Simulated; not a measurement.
# The cost of calculations on KPNH

KPNH has 4 atoms, and is taken here as neutral and with spin multiplicity 1. A run at the CCSD(T)/def2-TZVPP level (120 basis functions) finished in 6.3 s, on 2 threads of an Intel Xeon at 2.7 GHz. Every run below took under ten seconds.

Neighbour distances include: K–P 3.11 Å, K–N 2.52 Å, P–N 1.54 Å, K–H 2.51 Å. Single points, run with an electronic-structure code. Each run used 2 threads of an Intel Xeon at 2.7 GHz.

| Method | Basis | Energy (hartree) | Correlation energy (hartree) | HOMO–LUMO gap (eV) | Dipole (D) | Wall time | Notes |
| --- | --- | --- | --- | --- | --- | --- | --- |
| PBE0 | def2-TZVPD (125 functions) | −996.27254 | – | 3.50 | 8.66 | 2.3 s | also forces |
| CCSD(T) | def2-TZVPP (120 functions) | −995.49360 | −0.57169 | – | – | 6.3 s | 11 frozen orbitals |

No ratio is drawn from the two times, since the runs differ in settings.

The CCSD(T)/def2-TZVPP run was launched with `dft run input.yaml --threads 2 --pin off --max-ram 4350MiB --events-out events.jsonl --progress --plain --runs-dir runs`.

Each time is the wall time of a single run on a host shared with other jobs, which makes it rough. The program was a development build of December 2026, and later builds may differ in speed. Unless noted, its times include a search for a lower state from other starts. The results hold for the settings shown, and need not be converged.
